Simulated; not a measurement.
# Timings for Rb6: PBE, CCSD(T) and more

Rb6 has 6 atoms, and is taken here with a charge of +1 and with spin multiplicity 2. A run at the CCSD(T)/def2-SVP level (144 basis functions) finished in 4.5 min, on 4 threads of an Intel Xeon Platinum 8488C (Sapphire Rapids), building on an earlier run. Every run below took under five minutes.

Neighbour distances: Rb–Rb 4.53 to 5.37 Å. Single points, computed with an electronic-structure code. Settings: unrestricted; no search from other starts. Hardware for each run: 4 threads of an Intel Xeon Platinum 8488C (Sapphire Rapids).

| Method | Basis | Energy (hartree) | Correlation energy (hartree) | Wall time | Notes |
| --- | --- | --- | --- | --- | --- |
| PBE | def2-TZVP (198 functions) | −144.46259 | – | 7.5 s | core potential; started from an earlier run; also forces |
| r²SCAN | def2-TZVP (198 functions) | −144.53777 | – | 36 s | core potential; started from an earlier run |
| HF | STO-3G (132 functions) | −17445.72277 | – | 5.0 s |  |
| PBE0 | def2-TZVP (198 functions) | −144.45652 | – | 18 s | core potential; started from an earlier run |
| r²SCANh | def2-TZVP (198 functions) | −144.50450 | – | 46 s | core potential; started from an earlier run |
| ωB97M-V | def2-TZVP (198 functions) | −144.10131 | – | 41 s | core potential; started from an earlier run |
| MP2 | def2-TZVP (198 functions) | −143.16503 | −0.43323 | 10 s | no frozen orbitals; core potential; started from an earlier run |
| CCSD(T) | def2-SVP (144 functions) | −143.13439 | −0.40873 | 4.5 min | no frozen orbitals; core potential; started from an earlier run |

No ratio to PBE/def2-TZVP is drawn for the higher levels, since the runs differ in settings. ⟨S²⟩ of the unrestricted determinant reaches 2.51, against 0.75 for a pure spin state. The T1 diagnostic reaches 0.059, so coupled cluster is less dependable here than usual.

The CCSD(T)/def2-SVP run was launched with `dft run in.yaml --threads 4 --pin off --events-out ev --progress --plain --max-ram 4787MiB`.

Times are wall-clock times, each measured once on a shared host, where other jobs can slow it. The times of the program are those of a development build of December 2026. Results belong to these settings; their convergence is not shown here.
